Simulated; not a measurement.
# Timings for CHSi3: PBE0, CCSD(T) and more

CHSi3 (SMILES [Si]1=C2[SiH-][Si]=12) has 5 atoms, and is taken here with a charge of −1 and with spin multiplicity 1. A run at the CCSD(T)/def2-SVPD level (100 basis functions) took 6.6 s, on 1 thread of an Intel Xeon Platinum 8488C (Sapphire Rapids). Every run below took under ten seconds.

Neighbour distances: Si–Si 2.37 to 2.53 Å, Si–C 1.76 to 1.92 Å, Si–H 1.55 Å. Single points, computed with an electronic-structure code. Each run used 1 thread of an Intel Xeon Platinum 8488C (Sapphire Rapids).

| Method | Basis | Energy (hartree) | Correlation energy (hartree) | HOMO–LUMO gap (eV) | Wall time | Notes |
| --- | --- | --- | --- | --- | --- | --- |
| PBE0 | def2-TZVPD (175 functions) | −906.77093 | – | 3.62 | 6.3 s | also forces |
| MP2 | def2-TZVPPD (198 functions) | −905.69868 | −0.50209 | – | 8.1 s | 16 frozen orbitals |
| CCSD(T) | def2-SVPD (100 functions) | −905.34014 | −0.48346 | – | 6.6 s | 16 frozen orbitals |

No ratio to PBE0/def2-TZVPD is drawn for MP2/def2-TZVPPD or CCSD(T)/def2-SVPD, since the runs differ in settings.

The CCSD(T)/def2-SVPD run was launched with `dft run input.yaml --threads 1 --pin off --max-ram 2610MiB --events-out events.jsonl --progress --plain --runs-dir runs`.

Each time is the wall time of a single run on a shared host, where other jobs can slow it. The program was a development build of December 2026, and later builds may differ in speed. Unless noted, its times include a search for a lower state from other starts. The results hold for the settings shown, and need not be converged.
